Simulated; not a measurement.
# C2H4Mg: results and run times by method

C2H4Mg has 7 atoms, and is taken here as neutral and with spin multiplicity 1. A run at the r²SCAN-D4/def2-SVP level (66 basis functions) took 4.5 s, on 1 thread of an AMD EPYC (Zen 3). Every run below took under ten seconds.

Neighbour distances: C–C 1.31 Å, Mg–H 1.94 Å, C–H 1.07 to 1.14 Å. Single points, computed with an electronic-structure code. Hardware for each run: 1 thread of an AMD EPYC (Zen 3).

| Method | Basis | Energy (hartree) | Wall time | Notes |
| --- | --- | --- | --- | --- |
| r²SCAN-D4 | def2-SVP (66 functions) | −278.40202 | 4.5 s | no search from other starts |
| HF | STO-3G (23 functions) | −274.04773 | 0.50 s |  |

No cost ratio is given, since the runs differ in settings.

The r²SCAN-D4/def2-SVP run was launched with `dft run input.yaml --threads 1 --pin off --max-ram 2610MiB --events-out events.jsonl --progress --plain --runs-dir runs`.

Times are wall-clock times, each measured once on a shared host, where other jobs can slow it. The program was a development build of December 2026, and later builds may differ in speed. Unless noted, its times include a search for a lower state from other starts. Results belong to these settings; their convergence is not shown here.
